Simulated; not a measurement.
# The cost of calculations on NaSiH2F

NaSiH2F has 5 atoms, and is taken here as neutral and with spin multiplicity 1. A run at the CCSD(T)/def2-TZVPP level (133 basis functions) finished in 17 s, on 2 threads of an Arm Neoverse V2. Every run below took under a minute.

Neighbour distances include: Na–Si 2.95 Å, Na–F 2.28 Å, Si–H 1.56 Å, Na–H 2.33 Å. Single points, run with an electronic-structure code. Settings: def2-TZVPP (133 functions). Each one ran with 2 threads of an Arm Neoverse V2.

| Method | Energy (hartree) | Correlation energy (hartree) | HOMO–LUMO gap (eV) | Wall time | Notes |
| --- | --- | --- | --- | --- | --- |
| PBE-D4 | −552.46029 | – | – | 1.6 s |  |
| r²SCAN-D4 | −552.71041 | – | – | 3.7 s |  |
| B3LYP-D4 | −552.86090 | – | – | 2.0 s |  |
| PBE0-D4 | −552.49651 | – | 1.88 | 2.1 s |  |
| ωB97M-V | −552.74978 | – | – | 10 s |  |
| CCSD(T) | −551.96838 | −0.60322 | – | 17 s | 7 frozen orbitals |

On like hardware and at like settings, r²SCAN-D4 took about 2.3 times as long as PBE-D4, ωB97M-V about 6.3 times and CCSD(T) about 11 times.

The CCSD(T) run was launched with `dft run in.yaml --threads 2 --pin off --events-out ev --progress --plain --max-ram 4352MiB`.

Each time is the wall time of a single run on a shared host, where other jobs can slow it. The program was a development build of December 2026, and later builds may differ in speed. Unless noted, its times include a search for a lower state from other starts. The results hold for the settings shown, and need not be converged.
